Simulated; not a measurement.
Timings for CH4AlGaGe: MP2 and CCSD(T)

CH4AlGaGe has 8 atoms, and is taken here as neutral and with spin multiplicity 1. A run at the CCSD(T)/def2-SVP level (116 basis functions) needed 15 s, on 2 threads of an Intel Xeon Platinum 8259CL (Cascade Lake). Every run below took under a minute.

Neighbour distances include: Ge–C 1.99 Å, Ga–C 2.08 Å, Al–C 1.94 Å, Ge–H 1.61 Å. Single points, run with an electronic-structure code. Each one ran with 2 threads of an Intel Xeon Platinum 8259CL (Cascade Lake).

Method   Basis                       Energy (hartree)  Correlation energy (hartree)  Wall time  Notes
MP2      def2-TZVPP (225 functions)  −4281.39441       −0.69254                      9.6 s      24 frozen orbitals
CCSD(T)  def2-SVP (116 functions)    −4280.72370       −0.66240                      15 s       24 frozen orbitals

No cost ratio is given, since the runs differ in settings.

The CCSD(T)/def2-SVP run was launched with:
    dft run input.yaml --threads 2 --pin off --max-ram 4350MiB --events-out events.jsonl --progress --plain --runs-dir runs

Times are wall-clock times, each measured once on a host shared with other jobs, which makes it rough. The times of the program are those of a development build of December 2026. Unless noted, its times include a search for a lower state from other starts. Results belong to these settings; their convergence is not shown here.
